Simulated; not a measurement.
# Timings for SrMg3: PBE and r²SCAN

The system is a periodic cell of composition SrMg3. A relaxation of cell and atoms at the r²SCAN level (4 atoms, 12×12×12 k mesh) finished in 2.6 min, on 1 thread of an Arm Neoverse V2.

Starting cell: 4 atoms, edges of 5.433 Å, angles of 119.9°, 119.9° and 90.2°, 28.41 Å³ per atom. Relaxations of cell and atoms, computed with an electronic-structure code. Settings: a 12×12×12 k mesh; no spin polarisation.

| Method | Basis | Relaxed volume (Å³/atom) | Gap (eV) | Wall time | Hardware | Notes |
| --- | --- | --- | --- | --- | --- | --- |
| PBE | PAW, 420 eV | 28.51 | none | 40 s | 1 thread, Intel Xeon Platinum 8581C (Emerald Rapids) | also fields on a grid |
| r²SCAN | PAW, 500 eV | 28.36 | none | 2.6 min | 1 thread, Arm Neoverse V2 |  |

No cost ratio is given, since the runs differ in hardware and settings.

The r²SCAN run was launched with `dft run input.yaml --threads 1 --pin off --max-ram 3072MiB --backend cpu --events-out ev --progress --plain --runs-dir out`.

Each time is the wall time of a single run on a host shared with other jobs, which makes it rough. The program was a development build of December 2026, and later builds may differ in speed. Results belong to these settings; their convergence is not shown here.
